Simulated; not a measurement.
NaTaO: results and run times by method

The system is a crystal of composition NaTaO. A run at the r²SCAN level (6 atoms, 12×12×12 k mesh) finished in 71 s, on 1 thread of an Arm Neoverse V1. Every run below took under five minutes.

Cell: 6 atoms, space group R-3m, edges of 11.548 Å, angles of 15.1°, 15.09 Å³ per atom. Single points with forces and stress, run with an electronic-structure code. Settings: a 12×12×12 k mesh; no spin polarisation. Hardware for each run: 1 thread of an Arm Neoverse V1.

Method  Basis        Gap (eV)  Pressure (GPa)  Largest force (eV/Å)  Wall time  Notes
PBE     PAW, 420 eV  none      0.0             0.001                 3.0 min    also bands on a path, DOS, Bader charges, populations and fields on a grid
r²SCAN  PAW, 500 eV  none      −3.2            0.206                 71 s

No cost ratio is given, since the runs differ in settings.

The r²SCAN run was launched with:
    dft run input.yaml --threads 1 --pin off --max-ram 2560MiB --backend cpu --events-out ev --progress --plain --runs-dir out

Times are wall-clock times, each measured once on a host shared with other jobs, which makes it rough. The times of the program are those of a development build of December 2026. Results belong to these settings; their convergence is not shown here.
